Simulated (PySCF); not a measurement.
# What PBE0 and HSE06 cost for C8H5NO

C8H5NO (SMILES N#Cc1ccc2c(c1O)C2) has 15 atoms, and is taken here as neutral and with spin multiplicity 1. An NMR calculation at the HSE06/pcSseg-1 level (195 basis functions) needed 45 s in PySCF, on 1 thread of an Intel Xeon 6975P-C (Granite Rapids).

Neighbour distances include: C–O 1.35 Å, C–N 1.15 Å, C–C 1.36 to 1.49 Å, O–H 0.97 Å. NMR calculations, run with PySCF 2.14.0 (with in-house routines). Settings: density fitting. Each run used 1 thread of an Intel Xeon 6975P-C (Granite Rapids).

| Method | Basis | Mean C shielding (ppm) | Mean H shielding (ppm) | HOMO–LUMO gap (eV) | Wall time | Notes |
| --- | --- | --- | --- | --- | --- | --- |
| HSE06 | pcSseg-1 (195 functions) | 71.1 | 26.13 | 5.07 | 45 s | also field gradients |
| LC-ωPBE | IGLO-II (250 functions) | 74.1 | 26.70 | 10.34 | 49 s |  |
| PBE0 | pcSseg-1 (195 functions) | 71.9 | 26.12 | 5.84 | 23 s | also field gradients |

No ratio to HSE06/pcSseg-1 is drawn for LC-ωPBE/IGLO-II or PBE0/pcSseg-1, since the runs differ in settings.

Each time is the wall time of a single run on a host shared with other jobs, which makes it rough. The results hold for the settings shown, and need not be converged.
